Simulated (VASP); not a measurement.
Timings for KTaF6: PBE, r²SCAN and more

The system is a crystal of composition KTaF6. A run at the r²SCAN level (16 atoms, 4×4×2 k mesh) finished in 12 min in VASP, with 1 MPI rank on an Intel Xeon 6975P-C (Granite Rapids).

Cell: 16 atoms, space group P-4c2, edges of 5.289, 5.289 and 9.972 Å, angles of 90°, 17.43 Å³ per atom. Single points with forces, stress and field gradients, run with VASP 6.6.1. Settings: plane waves to 520 eV with PAW (F, K_sv, Ta_pv); a 4×4×2 k mesh; no spin polarisation.

Method  Gap (eV)  Pressure (GPa)  Largest force (eV/Å)  Wall time  Hardware
LDA     6.15      −5.1            0.629                 4.8 min    1 MPI rank, Intel Xeon Platinum 8375C (Ice Lake)
PBE     6.27      0.4             0.095                 4.4 min    1 MPI rank, Intel Xeon Platinum 8488C (Sapphire Rapids)
r²SCAN  6.81      −2.5            0.415                 12 min     1 MPI rank, Intel Xeon 6975P-C (Granite Rapids)

No ratio to PBE is drawn for r²SCAN, since the runs differ in hardware and settings. From PBE to r²SCAN the gap goes from 6.27 to 6.81 eV. The time of r²SCAN includes a first step with PBE, which took 2.8 min.

Each step of the r²SCAN run was launched with:
    mpirun -np 1 vasp_std > vasp.out

Times are wall-clock times, each measured once on a host shared with other jobs, which makes it rough. Gaps are read on the k mesh, which can miss the band edges. The results hold for the settings shown, and need not be converged.
